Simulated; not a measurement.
# The cost of calculations on C24H10S8

C24H10S8 (SMILES c1cc2sc(-c3cc4sc(-c5cc6sc(-c7cc8sccc8s7)cc6s5)cc4s3)cc2s1) has 42 atoms, and is taken here as neutral and with spin multiplicity 1. A run at the RPA@PBE/def2-SVP level (530 basis functions) finished in 13 s, on one NVIDIA H100 GPU and 2 threads of an AMD EPYC 7R13 (Zen 3), building on an earlier run. Every run below took under a minute.

Neighbour distances: C–S 1.73 to 1.76 Å, C–C 1.38 to 1.44 Å, C–H 1.09 Å. Single points, computed with an electronic-structure code. Settings: no search from other starts. Each run used one NVIDIA H100 GPU and 2 threads of an AMD EPYC 7R13 (Zen 3).

| Method | Basis | Energy (hartree) | Correlation energy (hartree) | HOMO–LUMO gap (eV) | Wall time | Notes |
| --- | --- | --- | --- | --- | --- | --- |
| PBE-D4 | def2-TZVP (1100 functions) | −4104.16089 | – | 1.62 | 8.0 s | density fitting; started from an earlier run |
| r²SCAN-D4 | def2-SVP (530 functions) | −4103.76881 | – | 1.78 | 17 s | density fitting; started from an earlier run |
| HF | 6-31G (340 functions) | −4093.97477 | – | 7.08 | 7.5 s |  |
| B3LYP-D4 | 6-31G (340 functions) | −4105.65920 | – | 2.65 | 8.5 s |  |
| HSE06-D4 | def2-SVP (530 functions) | −4102.25299 | – | 2.24 | 9.5 s | density fitting; started from an earlier run |
| PBE0-D4 | def2-TZVP (1100 functions) | −4104.43943 | – | 2.84 | 10 s | density fitting; started from an earlier run |
| MP2 | def2-SVP (530 functions) | −4097.27243 | −4.17042 | – | 18 s | 64 frozen orbitals; started from an earlier run |
| RPA@PBE | def2-SVP (530 functions) | −4099.19058 | −6.33619 | – | 13 s | 64 frozen orbitals; started from an earlier run |

No ratio to PBE-D4/def2-TZVP is drawn for the higher levels, because of different settings or a start from an earlier run. A busy host probably lengthened the run of r²SCAN-D4/def2-SVP.

The RPA@PBE/def2-SVP run was launched with `dft run in.yaml --threads 2 --pin off --events-out ev --progress --plain --max-ram 32768MiB --backend cuda --devices 0, --max-vram 18GiB`.

Times are wall-clock times, each measured once on a host shared with other jobs, which makes it rough. Other jobs may have used the GPU too. The times of the program are those of a development build of December 2026. The results hold for the settings shown, and need not be converged.
